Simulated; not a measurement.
# CH4BrSi: results and run times by method

CH4BrSi has 7 atoms, and is taken here with a charge of +1 and with spin multiplicity 1. A run at the CCSD(T)/def2-TZVPP level (177 basis functions) needed 43 s, on 2 threads of an Arm Neoverse V2.

Neighbour distances: C–Br 1.77 Å, Si–C 1.91 Å, Si–H 1.47 to 1.48 Å, C–H 1.09 Å. Single points, run with an electronic-structure code. Settings: def2-TZVPP (177 functions). Hardware for each run: 2 threads of an Arm Neoverse V2.

| Method | Energy (hartree) | Correlation energy (hartree) | HOMO–LUMO gap (eV) | Wall time | Notes |
| --- | --- | --- | --- | --- | --- |
| PBE-D4 | −2903.22959 | – | – | 1.6 s |  |
| r²SCAN-D4 | −2903.74919 | – | – | 3.2 s |  |
| B3LYP-D4 | −2903.87848 | – | – | 2.3 s |  |
| PBE0-D4 | −2903.34679 | – | 4.32 | 2.3 s |  |
| ωB97M-V | −2903.62182 | – | – | 8.0 s |  |
| CCSD(T) | −2901.83163 | −0.60200 | – | 43 s | 15 frozen orbitals |

On like hardware and at like settings, r²SCAN-D4 took about 1.9 times as long as PBE-D4, ωB97M-V about 4.9 times and CCSD(T) about 26 times.

The CCSD(T) run was launched with `dft run in.yaml --threads 2 --pin off --events-out ev --progress --plain --max-ram 4352MiB`.

Each time is the wall time of a single run on a host shared with other jobs, which makes it rough. The program was a development build of December 2026, and later builds may differ in speed. Unless noted, its times include a search for a lower state from other starts. Results belong to these settings; their convergence is not shown here.
